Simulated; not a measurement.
# What PBE0 and CCSD(T) cost for AlSiHS2

AlSiHS2 (SMILES [Al-2]1=[S+][SiH]=[S+]1) has 5 atoms, and is taken here as neutral and with spin multiplicity 1. A run at the CCSD(T)/def2-TZVP level (154 basis functions) finished in 69 s, on 1 thread of an AMD EPYC (Zen 3). Every run below took under five minutes.

Neighbour distances: Si–S 2.01 Å, Al–S 2.60 Å, Si–H 1.49 Å. Single points, computed with an electronic-structure code. Hardware for each run: 1 thread of an AMD EPYC (Zen 3).

| Method | Basis | Energy (hartree) | Correlation energy (hartree) | HOMO–LUMO gap (eV) | Dipole (D) | Wall time | Notes |
| --- | --- | --- | --- | --- | --- | --- | --- |
| PBE0 | def2-TZVPD (187 functions) | −1328.52894 | – | 3.67 | 1.13 | 26 s | also forces |
| CCSD(T) | def2-TZVP (154 functions) | −1327.19769 | −0.57341 | – | – | 69 s | 20 frozen orbitals |

No cost ratio is given, since the runs differ in settings.

The CCSD(T)/def2-TZVP run was launched with `dft run input.yaml --threads 1 --pin off --max-ram 2610MiB --events-out events.jsonl --progress --plain --runs-dir runs`.

Each time is the wall time of a single run on a shared host, where other jobs can slow it. The times of the program are those of a development build of December 2026. Unless noted, its times include a search for a lower state from other starts. The results hold for the settings shown, and need not be converged.
